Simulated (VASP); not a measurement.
# Timings for Zn4O: PBE and r²SCAN

The system is a crystal of composition Zn4O. A run at the r²SCAN level (5 atoms, 12×12×4 k mesh) took 11 min in VASP, with 1 MPI rank on an Intel Xeon (Emerald Rapids).

Cell: 5 atoms, space group P-3m1, edges of 2.972, 2.972 and 8.832 Å, angles of 90°, 90° and 120°, 13.51 Å³ per atom. Single points with forces and stress, run with VASP 6.6.1. Settings: a 12×12×4 k mesh; no spin polarisation.

| Method | Basis | Gap (eV) | Pressure (GPa) | Largest force (eV/Å) | Wall time | Hardware | Notes |
| --- | --- | --- | --- | --- | --- | --- | --- |
| PBE | PAW (O, Zn), 520 eV | none | 0.4 | 0.035 | 2.7 min | 1 MPI rank, AMD EPYC 7R13 (Zen 3) |  |
| r²SCAN | PAW (O, Zn), 660 eV | none | −4.5 | 0.153 | 11 min | 1 MPI rank, Intel Xeon (Emerald Rapids) | also fields on a grid |

No cost ratio is given, since the runs differ in hardware and settings. The time of r²SCAN includes a first step with PBE, which took 3.1 min.

Each step of the r²SCAN run was launched with `mpirun -np 1 vasp_std > vasp.out`.

Each time is the wall time of a single run on a host shared with other jobs, which makes it rough. Results belong to these settings; their convergence is not shown here.
